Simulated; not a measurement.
# What PBEsol and HSE06 cost for B31SbN32

The system is a supercell of composition B31SbN32 with a charge of −1 per cell. A run at the HSE06 level (64 atoms, 1×1×1 shifted k mesh) needed 1.9 min, on 7 threads of an Arm Neoverse V2.

Starting cell: 64 atoms, edges of 7.212 Å, angles of 90°, 5.86 Å³ per atom. Relaxation of the atoms, run with an electronic-structure code. Further output: populations. Settings: plane waves to 420 eV with PAW; a 1×1×1 shifted k mesh; spin-polarised; symmetry off. PBEsol took 43 s on 7 threads of an Arm Neoverse V2. Result: gap 0.40 eV, net moment 1.00 μB.

Cell: 64 atoms, edges of 7.212 Å, angles of 90°, 5.86 Å³ per atom. Its atoms' positions may differ from those above. Single point with forces, populations and analysis of states, run with an electronic-structure code. Settings: plane waves to 420 eV with PAW; a 1×1×1 shifted k mesh; spin-polarised; symmetry off. HSE06 took 1.9 min on 7 threads of an Arm Neoverse V2. Result: gap 1.31 eV, largest force 0.382 eV/Å, net moment 1.00 μB.

The HSE06 run was launched with `dft run in.yaml --threads 7 --pin off --max-ram 13300MiB --runs-dir r --events-out ev --progress --plain`.

Times are wall-clock times, each measured once on a host shared with other jobs, which makes it rough. The times of the program are those of a development build of December 2026. With spin, its times can include a search for a lower state. Gaps lie between the cell's highest filled and lowest empty level on the k mesh. The 1×1×1 mesh is coarse, and a denser one would cost more. Results belong to these settings; their convergence is not shown here.
